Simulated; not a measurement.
# Timings for CH3Cl3Ge: B3LYP5 and CCSD

CH3Cl3Ge has 8 atoms, and is taken here with a charge of +1 and with spin multiplicity 2. A run at the CCSD/def2-SVPD level (163 basis functions) took 7.1 min, on 4 threads of an Arm Neoverse V2. Every run below took under ten minutes.

Neighbour distances include: Ge–Cl 2.14 Å, Ge–C 1.96 Å, C–Cl 1.77 Å, Ge–H 1.53 Å. Single point with forces, run with an electronic-structure code. Settings: def2-TZVP (208 functions); unrestricted. B3LYP5 took 39 s on 4 threads of an Arm Neoverse V2. Result: energy −3497.01589 hartree.

Another geometry was used too. Neighbour distances include: Ge–Cl 2.13 to 2.18 Å, Ge–C 1.94 Å, C–Cl 1.76 Å, Ge–H 1.53 Å. The geometry need not be a minimum. Single point, computed with an electronic-structure code. Settings: def2-SVPD (163 functions); unrestricted. CCSD (30 frozen orbitals) took 7.1 min on 4 threads of an Arm Neoverse V2. Result: energy −3493.19769 hartree, correlation energy −0.71788 hartree.

The CCSD/def2-SVPD run was launched with `dft run in.yaml --threads 4 --pin off --events-out ev --progress --plain --max-ram 10444MiB`.

Each time is the wall time of a single run on a host shared with other jobs, which makes it rough. The program was a development build of December 2026, and later builds may differ in speed. Unless noted, its times include a search for a lower state from other starts. Results belong to these settings; their convergence is not shown here.
